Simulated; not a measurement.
# SnH2SeClF: results and run times by method

SnH2SeClF has 6 atoms, and is taken here with a charge of +1 and with spin multiplicity 2. A run at the PBE-QIDH/x2c-TZVPPall level (209 basis functions) finished in 41 s, on 4 threads of an Arm Neoverse V1. Every run below took under a minute.

Neighbour distances include: Sn–Se 2.49 Å, Sn–Cl 2.31 Å, Sn–F 1.91 Å, Sn–H 1.70 Å. Single points, computed with an electronic-structure code. Settings: unrestricted. Hardware for each run: 4 threads of an Arm Neoverse V1.
- B3LYP-D4 (def2-SVPD, 139 functions; core potential): 21 s; energy −3176.45168 hartree
- PBE-QIDH (x2c-TZVPPall, 209 functions; 33 frozen orbitals; also forces): 41 s; energy −9167.13537 hartree

No cost ratio is given, since the runs differ in settings.

The PBE-QIDH/x2c-TZVPPall run was launched with `dft run in.yaml --threads 4 --pin off --events-out ev --progress --plain --max-ram 10444MiB`.

Each time is the wall time of a single run on a shared host, where other jobs can slow it. The times of the program are those of a development build of December 2026. Unless noted, its times include a search for a lower state from other starts. Results belong to these settings; their convergence is not shown here.
